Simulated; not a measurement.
# C2H8BiN: results and run times by method

C2H8BiN has 12 atoms, and is taken here as neutral and with spin multiplicity 3, which need not be its ground state. A run at the PBE0-D4/def2-TZVP level (191 basis functions) needed 11 s, on 4 threads of an Intel Xeon at 2.5 GHz.

Neighbour distances: Bi–N 2.21 Å, C–N 1.45 Å, Bi–H 1.82 to 1.84 Å, C–H 1.11 to 1.12 Å. Single points, run with an electronic-structure code. Settings: def2-TZVP (191 functions); unrestricted; no search from other starts; core potential. Hardware for each run: 4 threads of an Intel Xeon at 2.5 GHz.

| Method | Energy (hartree) | Wall time | Notes |
| --- | --- | --- | --- |
| PBE-D4 | −350.15151 | 6.0 s | started from an earlier run |
| r²SCAN-D4 | −350.31862 | 14 s | started from an earlier run |
| PBE0-D4 | −350.13931 | 11 s |  |

No ratio to PBE-D4 is drawn for r²SCAN-D4 or PBE0-D4, because of different settings or a start from an earlier run.

The PBE0-D4 run was launched with `dft run in.yaml --threads 4 --pin off --events-out ev --progress --plain --max-ram 3916MiB`.

Times are wall-clock times, each measured once on a shared host, where other jobs can slow it. The times of the program are those of a development build of December 2026. Results belong to these settings; their convergence is not shown here.
